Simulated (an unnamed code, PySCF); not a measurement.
# SiH6O: results and run times by method

SiH6O (SMILES O.[SiH4]) has 8 atoms, and is taken here as neutral and with spin multiplicity 1. A run at the CCSD(T)/def2-TZVPPD level (190 basis functions) took 28 s in the unnamed code, on 2 threads of an Arm Neoverse V2.

Neighbour distances: Si–H 1.48 to 1.49 Å, O–H 0.96 Å. No bond of normal length joins H2O and SiH4, which come within 2.96 Å. Single points, run with the unnamed code. Hardware for each run: 2 threads of an Arm Neoverse V2.

| Method | Basis | Energy (hartree) | Correlation energy (hartree) | HOMO–LUMO gap (eV) | Wall time | Notes |
| --- | --- | --- | --- | --- | --- | --- |
| PBE-D4 | def2-TZVPPD (190 functions) | −368.10962 | – | – | 1.5 s |  |
| revPBE-D4 | def2-TZVPPD (190 functions) | −368.27749 | – | – | 1.6 s |  |
| B97M-V | def2-TZVPPD (190 functions) | −368.25331 | – | – | 6.0 s |  |
| r²SCAN-D4 | def2-TZVPPD (190 functions) | −368.28292 | – | – | 2.8 s |  |
| HF | STO-3G (20 functions) | −362.87268 | – | – | 0.05 s |  |
| B3LYP-D4 | def2-TZVPPD (190 functions) | −368.39163 | – | – | 2.4 s |  |
| PBE0-D4 | def2-TZVPPD (190 functions) | −368.14388 | – | 8.79 | 2.0 s |  |
| ωB97M-V | def2-TZVPPD (190 functions) | −368.28558 | – | – | 6.5 s |  |
| B2PLYP | def2-TZVPPD (190 functions) | −368.17776 | – | – | 3.6 s | 6 frozen orbitals |
| MP2 | def2-QZVPPD (340 functions) | −367.77360 | −0.43913 | – | 11 s | 6 frozen orbitals |
| CCSD(T) | def2-TZVPPD (190 functions) | −367.77936 | −0.45738 | – | 28 s | 6 frozen orbitals |

On like hardware and at like settings, ωB97M-V/def2-TZVPPD took about 4.3 times as long as PBE-D4/def2-TZVPPD, B2PLYP/def2-TZVPPD about 2.4 times and CCSD(T)/def2-TZVPPD about 18 times. No ratio to PBE-D4/def2-TZVPPD is drawn for MP2/def2-QZVPPD, since the runs differ in settings.

Another geometry was used too. Neighbour distances: Si–H 1.48 to 1.49 Å, O–H 0.96 Å. No bond of normal length joins SiH4 and H2O, which come within 2.96 Å. Single points, computed with PySCF 2.14.0. Settings: def2-TZVPP (157 functions); density fitting. Each run used 2 threads of an Intel Xeon Platinum 8259CL (Cascade Lake).

| Method | Energy (hartree) | Correlation energy (hartree) | HOMO–LUMO gap (eV) | Dipole (D) | Notes |
| --- | --- | --- | --- | --- | --- |
| PBE-D4 | −368.10743 | – | 6.87 | 2.19 |  |
| r²SCAN-D4 | −368.28143 | – | 8.07 | 2.21 |  |
| B3LYP-D4 | −368.38987 | – | 8.81 | 2.21 |  |
| B2PLYP | −368.17522 | – | – | – | 6 frozen orbitals |
| MP2 | −367.72820 | −0.40718 | – | – | 6 frozen orbitals |
| CCSD(T) | −367.77578 | −0.45476 | – | – | 6 frozen orbitals |

MP2 gives 90 % of the correlation energy of CCSD(T).

The CCSD(T)/def2-TZVPPD run was launched with `dft run in.yaml --threads 2 --pin off --events-out ev --progress --plain --max-ram 5222MiB`.

Each time is the wall time of a single run on a host shared with other jobs, which makes it rough. The times of the unnamed code are those of a development build of December 2026. Unless noted, its times include a search for a lower state from other starts. The results hold for the settings shown, and need not be converged.
